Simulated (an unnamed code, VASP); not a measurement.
BaHg2O3: results and run times by method

The system is a crystal of composition BaHg2O3. A relaxation of cell and atoms at the r²SCAN+rVV10 level (6 atoms, 6×6×8 k mesh) needed 76 min in VASP, with 1 MPI rank on an AMD EPYC (Zen 3).

Starting cell: 6 atoms, space group P6/mmm, edges of 5.831, 5.831 and 3.299 Å, angles of 90°, 90° and 120°, 16.19 Å³ per atom. Relaxation of cell and atoms, run with VASP 6.6.1. Settings: plane waves to 660 eV with PAW (Ba_sv, Hg, O); a 6×6×8 k mesh; no spin polarisation. r²SCAN+rVV10 took 76 min with 1 MPI rank on an AMD EPYC (Zen 3). Result: relaxed volume 16.57 Å³/atom, no gap.

The time of r²SCAN+rVV10 includes a first relaxation with PBE, which took 10 min.

Starting cell: 6 atoms, space group P6/mmm, edges of 6.435, 6.435 and 3.551 Å, angles of 90°, 90° and 120°, 21.23 Å³ per atom. Relaxation of cell and atoms, run with the unnamed code. Settings: plane waves to 420 eV with PAW; a 6×6×6 k mesh; no spin polarisation; PBEsol. Result: relaxed volume 16.19 Å³/atom, no gap.

Each step of the r²SCAN+rVV10 run was launched with:
    mpirun -np 1 vasp_std > vasp.out

Each time is the wall time of a single run on a host shared with other jobs, which makes it rough. The unnamed code was a development build of December 2026. Results belong to these settings; their convergence is not shown here.
